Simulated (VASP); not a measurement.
# How long does r²SCAN take for W2NCl2?

The system is a slab of composition W2NCl2. A run at the r²SCAN level (5 atoms, 15×15×1 k mesh) finished in 9.8 min in VASP, with 1 MPI rank on an Intel Xeon 6975P-C (Granite Rapids).

Cell: 5 atoms, edges of 2.923, 2.923 and 35.857 Å, angles of 90°, 90° and 120°. Single points with forces and stress, run with VASP 6.6.1. Settings: a 15×15×1 k mesh; no spin polarisation.
- PBE-D3(BJ) (plane waves to 520 eV with PAW (Cl, N, W_sv)): 5.6 min with 1 MPI rank on an AMD EPYC (Zen 5); no gap, largest force 0.036 eV/Å
- r²SCAN (plane waves to 580 eV with PAW (Cl, N, W_sv)): 9.8 min with 1 MPI rank on an Intel Xeon 6975P-C (Granite Rapids); no gap, largest force 0.314 eV/Å

No cost ratio is given, since the runs differ in hardware and settings. The time of r²SCAN includes a first step with PBE, which took 3.5 min.

Each step of the r²SCAN run was launched with `mpirun -np 1 vasp_std > vasp.out`.

Times are wall-clock times, each measured once on a shared host, where other jobs can slow it. The results hold for the settings shown, and need not be converged.
